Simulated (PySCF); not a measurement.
# Timings for C8H8BrN: PBE and PBE0

C8H8BrN (SMILES C=Cc1c(C)ccnc1Br) has 18 atoms, and is taken here as neutral and with spin multiplicity 1. A run at the PBE0/pcSseg-1 level (234 basis functions) took 39 s in PySCF, on 1 thread of an Arm Neoverse N1. Every run below took under a minute.

Neighbour distances: C–Br 1.91 Å, C–N 1.31 to 1.32 Å, C–C 1.32 to 1.50 Å, C–H 1.08 to 1.09 Å. Single points, run with PySCF 2.14.0 (with in-house routines). Settings: pcSseg-1 (234 functions); density fitting; continuum solvent, benzene. Each run used 1 thread of an Arm Neoverse N1.
- PBE: 33 s; energy −2937.39729 hartree, HOMO–LUMO gap 3.98 eV, dipole 4.27 D
- PBE0: 39 s; energy −2937.50255 hartree, HOMO–LUMO gap 5.90 eV, dipole 4.51 D

On like hardware and at like settings, PBE0 took about 1.2 times as long as PBE.

Each time is the wall time of a single run on a shared host, where other jobs can slow it. Results belong to these settings; their convergence is not shown here.
